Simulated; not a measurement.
# CH3BrFIn at 2 levels of theory: results, times and hardware

CH3BrFIn (SMILES [F][InH-]1[CH2][Br+]1) has 7 atoms, and is taken here as neutral and with spin multiplicity 1. A run at the r²SCAN-D4/def2-SVP level (101 basis functions) finished in 1.6 s, on 2 threads of an Intel Xeon at 2.7 GHz.

Neighbour distances include: In–Br 3.06 Å, In–F 1.96 Å, In–C 2.21 Å, C–Br 1.95 Å. Single points, computed with an electronic-structure code. Each run used 2 threads of an Intel Xeon at 2.7 GHz.
- r²SCAN-D4 (def2-SVP, 101 functions; no search from other starts; core potential): 1.6 s; energy −2903.61571 hartree
- HF (STO-3G, 58 functions): 0.75 s; energy −8364.73014 hartree

No ratio is drawn from the two times, since the runs differ in settings.

The r²SCAN-D4/def2-SVP run was launched with `dft run input.yaml --threads 2 --pin off --max-ram 4350MiB --events-out events.jsonl --progress --plain --runs-dir runs`.

Times are wall-clock times, each measured once on a host shared with other jobs, which makes it rough. The times of the program are those of a development build of December 2026. Unless noted, its times include a search for a lower state from other starts. The results hold for the settings shown, and need not be converged.
